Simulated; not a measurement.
BSiH2O: results and run times by method

BSiH2O has 5 atoms, and is taken here with a charge of +1 and with spin multiplicity 1. A run at the CCSD(T)/def2-TZVPP level (132 basis functions) needed 7.0 s, on 2 threads of an Arm Neoverse V2. Every run below took under ten seconds.

Neighbour distances: B–Si 2.08 Å, B–O 1.24 Å, Si–H 1.52 Å, O–H 0.97 Å. Single points, run with an electronic-structure code. Settings: def2-TZVPP (132 functions). Each run used 2 threads of an Arm Neoverse V2.

Method     Energy (hartree)  Correlation energy (hartree)  HOMO–LUMO gap (eV)  Wall time  Notes
PBE-D4     −390.21951        –                             –                   1.1 s
r²SCAN-D4  −390.39902        –                             –                   2.1 s
B3LYP-D4   −390.51879        –                             –                   1.3 s
PBE0-D4    −390.24717        –                             3.81                1.2 s
ωB97M-V    −390.44022        –                             –                   4.0 s
CCSD(T)    −389.84453        −0.44313                      –                   7.0 s      7 frozen orbitals

On like hardware and at like settings, r²SCAN-D4 took about 2.0 times as long as PBE-D4, ωB97M-V about 3.8 times and CCSD(T) about 6.7 times.

The CCSD(T) run was launched with:
    dft run in.yaml --threads 2 --pin off --events-out ev --progress --plain --max-ram 4352MiB

Times are wall-clock times, each measured once on a host shared with other jobs, which makes it rough. The program was a development build of December 2026, and later builds may differ in speed. Unless noted, its times include a search for a lower state from other starts. The results hold for the settings shown, and need not be converged.
